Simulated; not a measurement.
# How long does CCSD(T) take for C2HMgN?

C2HMgN (SMILES [N][C][CH][Mg]) has 5 atoms, and is taken here as neutral and with spin multiplicity 3, which need not be its ground state. A run at the CCSD(T)/def2-TZVPP level (139 basis functions) finished in 2.1 min, on 1 thread of an Arm Neoverse V2. Every run below took under five minutes.

Neighbour distances: Mg–C 2.13 Å, C–N 1.18 Å, C–C 1.38 Å, C–H 1.10 Å. Single points, computed with an electronic-structure code. Settings: unrestricted. Hardware for each run: 1 thread of an Arm Neoverse V2.

| Method | Basis | Energy (hartree) | Correlation energy (hartree) | Dipole (D) | Wall time | Notes |
| --- | --- | --- | --- | --- | --- | --- |
| PBE0 | def2-TZVPD (155 functions) | −331.33548 | – | 5.15 | 7.5 s | also forces |
| CCSD(T) | def2-TZVPP (139 functions) | −331.06198 | −0.68940 | – | 2.1 min | 4 frozen orbitals |

No cost ratio is given, since the runs differ in settings. ⟨S²⟩ of the unrestricted determinant reaches 2.18, against 2.00 for a pure spin state.

The CCSD(T)/def2-TZVPP run was launched with `dft run input.yaml --threads 1 --pin off --max-ram 2610MiB --events-out events.jsonl --progress --plain --runs-dir runs`.

Each time is the wall time of a single run on a shared host, where other jobs can slow it. The times of the program are those of a development build of December 2026. Unless noted, its times include a search for a lower state from other starts. Results belong to these settings; their convergence is not shown here.
